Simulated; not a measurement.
# How long does r²SCAN take for CHBClLi?

CHBClLi has 5 atoms, and is taken here as neutral and with spin multiplicity 1. A run at the r²SCAN-D4/def2-SVP level (60 basis functions) took 1.7 s, on 1 thread of an Intel Xeon at 2.5 GHz (Skylake/Cascade Lake). Every run below took under ten seconds.

Neighbour distances include: C–Cl 1.79 Å, Li–Cl 2.45 Å, B–C 1.40 Å, Li–B 1.95 Å. Single points, run with an electronic-structure code. Each one ran with 1 thread of an Intel Xeon at 2.5 GHz (Skylake/Cascade Lake).
- r²SCAN-D4 (def2-SVP, 60 functions; no search from other starts): 1.7 s; energy −530.89169 hartree
- HF (STO-3G, 25 functions): 0.25 s; energy −524.14888 hartree

No cost ratio is given, since the runs differ in settings.

The r²SCAN-D4/def2-SVP run was launched with `dft run input.yaml --threads 1 --pin off --max-ram 2610MiB --events-out events.jsonl --progress --plain --runs-dir runs`.

Each time is the wall time of a single run on a host shared with other jobs, which makes it rough. The times of the program are those of a development build of December 2026. Unless noted, its times include a search for a lower state from other starts. Results belong to these settings; their convergence is not shown here.
